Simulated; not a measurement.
The cost of calculations on GaAlSi2H3

GaAlSi2H3 (SMILES [AlH2][Si]#[Si][GaH+]) has 7 atoms, and is taken here with a charge of +1 and with spin multiplicity 1. A run at the r²SCAN-D4/def2-SVP level (101 basis functions) finished in 1.3 s, on 1 thread of an AMD EPYC 9R45 (Zen 5). Every run below took under ten seconds.

Neighbour distances include: Ga–Si 2.58 Å, Si–Si 2.28 Å, Al–Si 2.48 Å, Ga–H 1.74 Å. Single points, run with an electronic-structure code. Each run used 1 thread of an AMD EPYC 9R45 (Zen 5).

Method     Basis                     Energy (hartree)  HOMO–LUMO gap (eV)  Wall time  Notes
r²SCAN-D4  def2-SVP (101 functions)  −2747.11099       0.94                1.3 s      no search from other starts
HF         STO-3G (48 functions)     −2712.50132       –                   1.1 s

No cost ratio is given, since the runs differ in settings.

The r²SCAN-D4/def2-SVP run was launched with:
    dft run input.yaml --threads 1 --pin off --max-ram 2610MiB --events-out events.jsonl --progress --plain --runs-dir runs

Each time is the wall time of a single run on a host shared with other jobs, which makes it rough. The times of the program are those of a development build of December 2026. Unless noted, its times include a search for a lower state from other starts. The results hold for the settings shown, and need not be converged.
